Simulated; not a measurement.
# How long does HSE06 take for Hf32PO63?

The system is a supercell of composition Hf32PO63. A run at the HSE06 level (96 atoms, 1×1×1 k mesh) took 2.4 min, on one NVIDIA H100 GPU and 4 threads of an AMD EPYC 7R13 (Zen 3).

Cell: 96 atoms, edges of 10.192, 10.353 and 10.541 Å, angles of 90°, 99.6° and 90°, 11.42 Å³ per atom. Single points with forces, populations and analysis of states, run with an electronic-structure code. Settings: spin-polarised. Each one ran with one NVIDIA H100 GPU and 4 threads of an AMD EPYC 7R13 (Zen 3).

| Method | Basis | k mesh | Gap (eV) | Largest force (eV/Å) | Net moment (μB) | Wall time | Notes |
| --- | --- | --- | --- | --- | --- | --- | --- |
| PBE | PAW, 420 eV | 1×1×1 shifted | 0.73 | 0.148 | 1.00 | 11 s | symmetry off |
| r²SCAN | PAW, 500 eV | 1×1×1 shifted | 1.16 | 0.175 | 1.00 | 19 s | symmetry off |
| HSE06 | PAW, 420 eV | 1×1×1 | 1.82 | 0.342 | 1.00 | 2.4 min |  |
| PBE0 | PAW, 420 eV | 1×1×1 shifted | 2.57 | 0.332 | 1.00 | 3.1 min | symmetry off |

No ratio to PBE is drawn for r²SCAN, HSE06 or PBE0, because of different settings or searches for a lower state. The gap is 1.84 eV wider with PBE0 than with PBE.

The HSE06 run was launched with `dft run in.yaml --threads 4 --pin off --max-ram 42750MiB --runs-dir r --events-out ev --progress --plain --backend cuda --devices 0, --max-vram 37GiB`.

Each time is the wall time of a single run on a shared host, where other jobs can slow it. Other jobs may have used the GPU too. The program was a development build of December 2026, and later builds may differ in speed. With spin, its times can include a search for a lower state. Gaps lie between the cell's highest filled and lowest empty level on the k mesh. Results belong to these settings; their convergence is not shown here.
